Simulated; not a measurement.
# LaOsSi3: results and run times by method

The system is a crystal of composition LaOsSi3. A relaxation of cell and atoms at the r²SCAN level (5 atoms, 10×10×10 k mesh) needed 47 s, on 8 threads of an Arm Neoverse V1.

Starting cell: 5 atoms, space group I4mm, edges of 5.858 Å, angles of 136.9°, 136.9° and 62.5°, 18.52 Å³ per atom. Relaxations of cell and atoms, computed with an electronic-structure code. Settings: a 10×10×10 k mesh; no spin polarisation.
- PBE (plane waves to 420 eV with PAW; also fields on a grid): 15 s on 8 threads of an Intel Xeon Platinum 8375C (Ice Lake); relaxed volume 18.48 Å³/atom, no gap
- PBEsol (plane waves to 420 eV with PAW; also fields on a grid): 26 s on 8 threads of an Arm Neoverse V2; relaxed volume 17.95 Å³/atom, no gap
- r²SCAN (plane waves to 500 eV with PAW): 47 s on 8 threads of an Arm Neoverse V1; relaxed volume 18.36 Å³/atom, no gap

No ratio to PBE is drawn for r²SCAN, since the runs differ in hardware and settings.

The r²SCAN run was launched with `dft run input.yaml --threads 8 --pin off --max-ram 14336MiB --backend cpu --events-out ev --progress --plain --runs-dir out`.

Each time is the wall time of a single run on a shared host, where other jobs can slow it. The program was a development build of December 2026, and later builds may differ in speed. The results hold for the settings shown, and need not be converged.
